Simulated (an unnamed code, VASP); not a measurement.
# The cost of calculations on In6Ga4As10

The system is an interface cell of composition In6Ga4As10. A run at the HSE06 level (20 atoms, 4×3×1 k mesh) needed 27 s in the unnamed code, on one NVIDIA GB300 GPU and 8 threads of an Arm Neoverse V2.

Cell: 20 atoms, edges of 4.002, 5.660 and 21.749 Å, angles of 90°. Single point with forces, populations and analysis of states, run with the unnamed code. Settings: plane waves to 420 eV with PAW; a 4×3×1 k mesh; no spin polarisation. HSE06 took 27 s on one NVIDIA GB300 GPU and 8 threads of an Arm Neoverse V2. Result: gap 0.44 eV, largest force 0.081 eV/Å.

The cell is the same as above. Single point with forces and stress, computed with VASP 6.6.1. Settings: plane waves to 400 eV with PAW (As, Ga_d, In_d); a 6×4×1 k mesh; no spin polarisation; PBEsol. Result: gap 0.21 eV, largest force 0.015 eV/Å.

The HSE06 run was launched with `dft run in.yaml --threads 8 --pin off --max-ram 118750MiB --runs-dir r --events-out ev --progress --plain --backend cuda --devices 0,`.

Each time is the wall time of a single run on a host shared with other jobs, which makes it rough. Other jobs may have used the GPU too. The times of the unnamed code are those of a development build of December 2026. Gaps lie between the cell's highest filled and lowest empty level on the k mesh. The results hold for the settings shown, and need not be converged.
